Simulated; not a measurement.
# Timings for AlSi2H4O: HF and r²SCAN

AlSi2H4O (SMILES [AlH2][O][Si]=[SiH2]) has 8 atoms, and is taken here as neutral and with spin multiplicity 2. A run at the r²SCAN-D4/def2-SVP level (88 basis functions) needed 4.2 s, on 2 threads of an Intel Xeon Platinum 8259CL (Cascade Lake).

Neighbour distances include: Si–Si 2.22 Å, Si–O 1.68 Å, Al–O 1.65 Å, Si–H 1.48 to 1.49 Å. Single points, computed with an electronic-structure code. Settings: unrestricted. Hardware for each run: 2 threads of an Intel Xeon Platinum 8259CL (Cascade Lake).
- r²SCAN-D4 (def2-SVP, 88 functions; no search from other starts): 4.2 s; energy −898.58376 hartree
- HF (STO-3G, 36 functions): 0.58 s; energy −886.32767 hartree

No cost ratio is given, since the runs differ in settings.

The r²SCAN-D4/def2-SVP run was launched with `dft run input.yaml --threads 2 --pin off --max-ram 4350MiB --events-out events.jsonl --progress --plain --runs-dir runs`.

Times are wall-clock times, each measured once on a host shared with other jobs, which makes it rough. The times of the program are those of a development build of December 2026. Unless noted, its times include a search for a lower state from other starts. The results hold for the settings shown, and need not be converged.
